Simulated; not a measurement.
C4H8S at 8 levels of theory: results, times and hardware

C4H8S (SMILES C=C(C)CS) has 13 atoms, and is taken here as neutral and with spin multiplicity 1. A run at the CCSD(T)/def2-TZVPP level (278 basis functions) took 3.0 min, on 4 threads of an Arm Neoverse V2.

Neighbour distances: C–S 1.82 Å, C–C 1.33 to 1.50 Å, S–H 1.34 Å, C–H 1.08 to 1.10 Å. Single points, run with an electronic-structure code. Hardware for each run: 4 threads of an Arm Neoverse V2.

Method     Basis                       Energy (hartree)  Correlation energy (hartree)  HOMO–LUMO gap (eV)  Dipole (D)  Wall time  Notes
PBE-D4     def2-TZVPP (278 functions)  −555.10052        –                             4.59                1.12        2.7 s      also forces
r²SCAN-D4  def2-TZVPP (278 functions)  −555.35861        –                             5.07                1.19        4.5 s      also forces
PBE0-D4    def2-TZVPP (278 functions)  −555.15735        –                             6.85                –           2.8 s
ωB97M-V    def2-TZVPP (278 functions)  −555.37406        –                             11.17               1.14        11 s       also forces
ωB97X-V    def2-TZVPP (278 functions)  −555.37862        –                             11.46               –           7.5 s
B2PLYP     def2-TZVPP (278 functions)  −555.20549        –                             –                   –           6.0 s      9 frozen orbitals
MP2        def2-QZVPP (538 functions)  −554.64312        −0.91303                      –                   –           24 s       9 frozen orbitals
CCSD(T)    def2-TZVPP (278 functions)  −554.66155        −0.94995                      –                   –           3.0 min    9 frozen orbitals

With matching settings and hardware, r²SCAN-D4/def2-TZVPP took about 1.7 times as long as PBE-D4/def2-TZVPP, and ωB97M-V/def2-TZVPP about 4.0 times. No ratio to PBE-D4/def2-TZVPP is drawn for the other higher levels, since the runs differ in settings.

The CCSD(T)/def2-TZVPP run was launched with:
    dft run in.yaml --threads 4 --pin off --events-out ev --progress --plain --max-ram 10444MiB

Each time is the wall time of a single run on a shared host, where other jobs can slow it. The program was a development build of December 2026, and later builds may differ in speed. Unless noted, its times include a search for a lower state from other starts. Results belong to these settings; their convergence is not shown here.
